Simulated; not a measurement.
# The cost of calculations on C4H5F3Ge

C4H5F3Ge (SMILES FC(F)(F)CC#[C][GeH3]) has 13 atoms, and is taken here as neutral and with spin multiplicity 1. A run at the CCSD(T)/def2-SVP level (155 basis functions) took 2.6 min, on 2 threads of an Arm Neoverse V1.

Neighbour distances include: Ge–C 1.90 Å, C–F 1.34 Å, C–C 1.22 to 1.52 Å, Ge–H 1.53 Å. Single points, computed with an electronic-structure code. Each run used 2 threads of an Arm Neoverse V1.

| Method | Basis | Energy (hartree) | Correlation energy (hartree) | HOMO–LUMO gap (eV) | Dipole (D) | Wall time | Notes |
| --- | --- | --- | --- | --- | --- | --- | --- |
| PBE0 | def2-SVPD (227 functions) | −2530.60575 | – | 7.90 | 2.00 | 18 s | also forces |
| MP2 | def2-TZVPP (335 functions) | −2529.83970 | −1.62464 | – | – | 23 s | 16 frozen orbitals |
| CCSD(T) | def2-SVP (155 functions) | −2528.77590 | −1.37145 | – | – | 2.6 min | 16 frozen orbitals |

No ratio to PBE0/def2-SVPD is drawn for MP2/def2-TZVPP or CCSD(T)/def2-SVP, since the runs differ in settings.

Another geometry was used too. Neighbour distances include: Ge–C 1.89 Å, C–F 1.34 to 1.35 Å, C–C 1.20 to 1.52 Å, Ge–H 1.49 Å. Single point, computed with an electronic-structure code. Settings: def2-SVP (155 functions); no search from other starts. r²SCAN-D4 took 4.8 s on 2 threads of an Arm Neoverse V1. Result: energy −2531.08242 hartree, HOMO–LUMO gap 6.53 eV.

The CCSD(T)/def2-SVP run was launched with `dft run input.yaml --threads 2 --pin off --max-ram 5220MiB --events-out events.jsonl --progress --plain --runs-dir runs`.

Each time is the wall time of a single run on a host shared with other jobs, which makes it rough. The times of the program are those of a development build of December 2026. Unless noted, its times include a search for a lower state from other starts. The results hold for the settings shown, and need not be converged.
